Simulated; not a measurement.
What PBE and r²SCAN cost for RbBi2Br7

The system is a periodic cell of composition RbBi2Br7. A run at the r²SCAN level (20 atoms, 4×3×3 k mesh) needed 10 min, on 1 thread of an Arm Neoverse N1.

Cell: 20 atoms, space group P-1, edges of 7.636, 9.685 and 10.554 Å, angles of 75.9°, 84.2° and 76.8°, 36.81 Å³ per atom. Single points with forces, stress, populations and field gradients, run with an electronic-structure code. Settings: a 4×3×3 k mesh; no spin polarisation. Each run used 1 thread of an Arm Neoverse N1.

Method  Basis        Gap (eV)  Pressure (GPa)  Largest force (eV/Å)  Wall time
PBE     PAW, 420 eV  2.89      1.0             0.150                 5.1 min
PBEsol  PAW, 420 eV  2.82      −0.5            0.083                 5.0 min
r²SCAN  PAW, 500 eV  3.28      0.1             0.038                 10 min

No ratio to PBE is drawn for r²SCAN, since the runs differ in settings.

The r²SCAN run was launched with:
    dft run input.yaml --threads 1 --pin off --max-ram 3072MiB --backend cpu --events-out ev --progress --plain --runs-dir out

Each time is the wall time of a single run on a host shared with other jobs, which makes it rough. The times of the program are those of a development build of December 2026. Gaps are read on the k mesh, which can miss the band edges. Results belong to these settings; their convergence is not shown here.
